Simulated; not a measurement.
CH7ISi2 at 8 levels of theory: results, times and hardware

CH7ISi2 (SMILES C[SiH]([SiH3])I) has 11 atoms, and is taken here as neutral and with spin multiplicity 1. A run at the CCSD(T)/def2-TZVPP level (263 basis functions) needed 3.3 min, on 4 threads of an Arm Neoverse V2.

Neighbour distances include: Si–I 2.46 Å, Si–Si 2.34 Å, Si–C 1.87 Å, Si–H 1.49 Å. Single points, computed with an electronic-structure code. Settings: core potential. Each one ran with 4 threads of an Arm Neoverse V2.

Method     Basis                       Energy (hartree)  Correlation energy (hartree)  HOMO–LUMO gap (eV)  Dipole (D)  Wall time  Notes
PBE-D4     def2-TZVPP (263 functions)  −918.72204        –                             4.68                1.78        3.1 s      also forces
r²SCAN-D4  def2-TZVPP (263 functions)  −919.13125        –                             5.21                1.88        5.5 s      also forces
PBE0-D4    def2-TZVPP (263 functions)  −918.81853        –                             6.59                –           4.5 s
ωB97M-V    def2-TZVPP (263 functions)  −918.99230        –                             10.42               1.93        13 s       also forces
ωB97X-V    def2-TZVPP (263 functions)  −918.97975        –                             10.81               –           8.5 s
B2PLYP     def2-TZVPP (263 functions)  −918.63735        –                             –                   –           7.5 s      15 frozen orbitals
MP2        def2-QZVPP (489 functions)  −917.70812        −1.12984                      –                   –           19 s       15 frozen orbitals
CCSD(T)    def2-TZVPP (263 functions)  −917.53557        −0.97824                      –                   –           3.3 min    15 frozen orbitals

With matching settings and hardware, r²SCAN-D4/def2-TZVPP took about 1.8 times as long as PBE-D4/def2-TZVPP, and ωB97M-V/def2-TZVPP about 4.2 times. No ratio to PBE-D4/def2-TZVPP is drawn for the other higher levels, since the runs differ in settings.

The CCSD(T)/def2-TZVPP run was launched with:
    dft run in.yaml --threads 4 --pin off --events-out ev --progress --plain --max-ram 10444MiB

Each time is the wall time of a single run on a host shared with other jobs, which makes it rough. The program was a development build of December 2026, and later builds may differ in speed. Unless noted, its times include a search for a lower state from other starts. The results hold for the settings shown, and need not be converged.
